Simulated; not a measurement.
# What BLYP and CCSD(T) cost for C2H4GaNS

C2H4GaNS has 9 atoms, and is taken here as neutral and with spin multiplicity 1. A run at the CCSD(T)/def2-TZVPP level (239 basis functions) took 3.0 min, on 4 threads of an Arm Neoverse V1. Every run below took under five minutes.

Neighbour distances include: Ga–S 2.32 Å, C–N 1.24 to 1.53 Å, C–C 1.45 Å, S–H 1.34 Å. No bond of normal length joins GaHS and C2H3N, which come within 2.76 Å. Single points, computed with an electronic-structure code. Each run used 4 threads of an Arm Neoverse V1.

| Method | Basis | Energy (hartree) | Correlation energy (hartree) | HOMO–LUMO gap (eV) | Dipole (D) | Wall time | Notes |
| --- | --- | --- | --- | --- | --- | --- | --- |
| BLYP-D4 | def2-TZVPP (239 functions) | −2456.47676 | – | 3.37 | – | 2.5 s |  |
| revPBE-D4 | def2-TZVPP (239 functions) | −2456.21010 | – | 3.44 | – | 2.5 s |  |
| B97M-V | def2-TZVPP (239 functions) | −2455.95023 | – | 3.67 | – | 11 s |  |
| r²SCAN-D4 | def2-TZVPP (239 functions) | −2456.31031 | – | 3.79 | 2.09 | 6.0 s | also forces |
| HSE06-D4 | def2-TZVPP (239 functions) | −2455.86724 | – | 4.32 | – | 4.2 s |  |
| LC-ωPBE | def2-TZVPP (239 functions) | −2455.95507 | – | 9.44 | – | 3.0 s |  |
| PBE0-D4 | def2-TZVPP (239 functions) | −2455.88269 | – | 5.08 | – | 4.0 s |  |
| PBE-QIDH | def2-TZVPP (239 functions) | −2455.42226 | – | – | – | 7.0 s | 17 frozen orbitals |
| MP2 | def2-QZVPP (450 functions) | −2454.56555 | −1.20727 | – | – | 34 s | 17 frozen orbitals |
| RPA@PBE | def2-TZVPP (239 functions) | −2454.68802 | −1.45408 | – | – | 7.5 s | 17 frozen orbitals |
| CCSD(T) | def2-TZVPP (239 functions) | −2454.28544 | −0.98419 | – | – | 3.0 min | 17 frozen orbitals |

At the same numerical settings on the same kind of machine, PBE0-D4/def2-TZVPP took about 1.6 times as long as BLYP-D4/def2-TZVPP, PBE-QIDH/def2-TZVPP about 2.9 times and CCSD(T)/def2-TZVPP about 73 times. No ratio to BLYP-D4/def2-TZVPP is drawn for r²SCAN-D4/def2-TZVPP, MP2/def2-QZVPP or RPA@PBE/def2-TZVPP, because of different settings or possibly different loads on the hosts.

Each time is the wall time of a single run on a shared host, where other jobs can slow it. The times of the program are those of a development build of December 2026. Unless noted, its times include a search for a lower state from other starts. The results hold for the settings shown, and need not be converged.
